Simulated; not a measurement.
# The cost of calculations on BSiNH7

BSiNH7 has 10 atoms, and is taken here with a charge of −1 and with spin multiplicity 1. A run at the r²SCAN-D4/def2-SVPD level (120 basis functions) needed 3.6 s, on 2 threads of an Arm Neoverse N1. Every run below took under ten seconds.

Neighbour distances: B–Si 1.97 Å, Si–H 1.54 Å, N–H 1.02 Å, B–H 1.24 to 1.25 Å. No bond of normal length joins BSiH4 and NH3, which come within 2.15 Å. Single points, run with an electronic-structure code. Each one ran with 2 threads of an Arm Neoverse N1.

| Method | Basis | Energy (hartree) | Wall time | Notes |
| --- | --- | --- | --- | --- |
| r²SCAN-D4 | def2-SVPD (120 functions) | −373.03088 | 3.6 s | no search from other starts |
| HF | STO-3G (26 functions) | −367.52513 | 0.17 s |  |

No ratio is drawn from the two times, since the runs differ in settings.

The r²SCAN-D4/def2-SVPD run was launched with `dft run input.yaml --threads 2 --pin off --max-ram 4350MiB --events-out events.jsonl --progress --plain --runs-dir runs`.

Each time is the wall time of a single run on a shared host, where other jobs can slow it. The program was a development build of December 2026, and later builds may differ in speed. Unless noted, its times include a search for a lower state from other starts. The results hold for the settings shown, and need not be converged.
